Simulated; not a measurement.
# The cost of calculations on Zn4O4

Zn4O4 has 8 atoms, and is taken here with a charge of −1 and with spin multiplicity 2. A run at the B2PLYP/def2-TZVPPD level finished in 64 s, on 8 threads of an Arm Neoverse V2. Every run below took under five minutes.

Neighbour distances: Zn–Zn 2.83 Å, Zn–O 1.78 Å. Single points, computed with an electronic-structure code. Settings: def2-TZVPPD; unrestricted. Each one ran with 8 threads of an Arm Neoverse V2.

| Method | Energy (hartree) | Wall time | Notes |
| --- | --- | --- | --- |
| PBE-D4 | −7417.44907 | 62 s |  |
| r²SCAN-D4 | −7418.61205 | 30 s |  |
| B3LYP-D4 | −7418.99778 | 3.3 min |  |
| PBE0-D4 | −7417.47248 | 36 s |  |
| ωB97M-V | −7418.31904 | 1.8 min |  |
| B2PLYP | −7417.50051 | 64 s | 40 frozen orbitals |

No ratio to PBE-D4 is drawn for the higher levels, because of searches for a lower state.

The B2PLYP run was launched with `dft run input.yaml --threads 8 --pin off --max-ram 22528MiB --backend cpu --events-out ev --progress --plain --runs-dir out`.

Times are wall-clock times, each measured once on a shared host, where other jobs can slow it. The times of the program are those of a development build of December 2026. Unless noted, its times include a search for a lower state from other starts. The results hold for the settings shown, and need not be converged.
